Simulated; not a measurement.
# Timings for C3H6AlLi: HF and r²SCAN

C3H6AlLi has 11 atoms, and is taken here as neutral and with spin multiplicity 1. A run at the r²SCAN-D4/def2-SVP level (99 basis functions) finished in 5.4 s, on 2 threads of an AMD EPYC (Zen 3). Every run below took under ten seconds.

Neighbour distances include: Al–C 2.05 to 2.40 Å, Li–Al 2.58 Å, C–C 1.31 to 1.62 Å, Li–C 2.14 Å. Single points, computed with an electronic-structure code. Each one ran with 2 threads of an AMD EPYC (Zen 3).
- r²SCAN-D4 (def2-SVP, 99 functions; no search from other starts): 5.4 s; energy −367.51455 hartree
- HF (STO-3G, 35 functions): 0.85 s; energy −361.92986 hartree

No cost ratio is given, since the runs differ in settings.

The r²SCAN-D4/def2-SVP run was launched with `dft run input.yaml --threads 2 --pin off --max-ram 4350MiB --events-out events.jsonl --progress --plain --runs-dir runs`.

Times are wall-clock times, each measured once on a shared host, where other jobs can slow it. The times of the program are those of a development build of December 2026. Unless noted, its times include a search for a lower state from other starts. Results belong to these settings; their convergence is not shown here.
